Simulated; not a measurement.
# BaPbO3 at 4 levels of theory: results, times and hardware

The system is a crystal of composition BaPbO3. A run at the HSE06 level (10 atoms, 4×4×4 k mesh) took 3.1 min, on 4 threads of an Arm Neoverse V1. Every run below took under five minutes.

Cell: 10 atoms, space group I4/mcm, edges of 6.087 Å, angles of 120.8°, 120.8° and 88.7°, 15.76 Å³ per atom. Single points with forces, stress and bands on a path, run with an electronic-structure code. Settings: no spin polarisation. Hardware for each run: 4 threads of an Arm Neoverse V1.

| Method | Basis | k mesh | Gap (eV) | Pressure (GPa) | Largest force (eV/Å) | Wall time |
| --- | --- | --- | --- | --- | --- | --- |
| PBE | PAW, 420 eV | 6×6×6 | 0.07 | 4.2 | 0.143 | 10 s |
| r²SCAN | PAW, 500 eV | 6×6×6 | 0.13 | 0.0 | 0.001 | 13 s |
| HSE06 | PAW, 420 eV | 4×4×4 | 0.34 | −1.9 | 0.028 | 3.1 min |

No ratio to PBE is drawn for r²SCAN or HSE06, since the runs differ in settings.

Starting cell: 10 atoms, space group I4/mcm, edges of 6.076 Å, angles of 121°, 121° and 88.3°, 15.62 Å³ per atom. Relaxation of cell and atoms, computed with an electronic-structure code. Further output: fields on a grid. Settings: plane waves to 500 eV with PAW; a 6×6×6 k mesh; no spin polarisation. r²SCAN+rVV10 took 62 s on 4 threads of an Arm Neoverse V1. Result: relaxed volume 15.57 Å³/atom, gap 0.14 eV.

The HSE06 run was launched with `dft run input.yaml --threads 4 --pin off --max-ram 6451MiB --backend cpu --events-out ev --progress --plain --runs-dir out`.

Times are wall-clock times, each measured once on a host shared with other jobs, which makes it rough. The times of the program are those of a development build of December 2026. Gaps are read on the k mesh, which can miss the band edges. The results hold for the settings shown, and need not be converged.
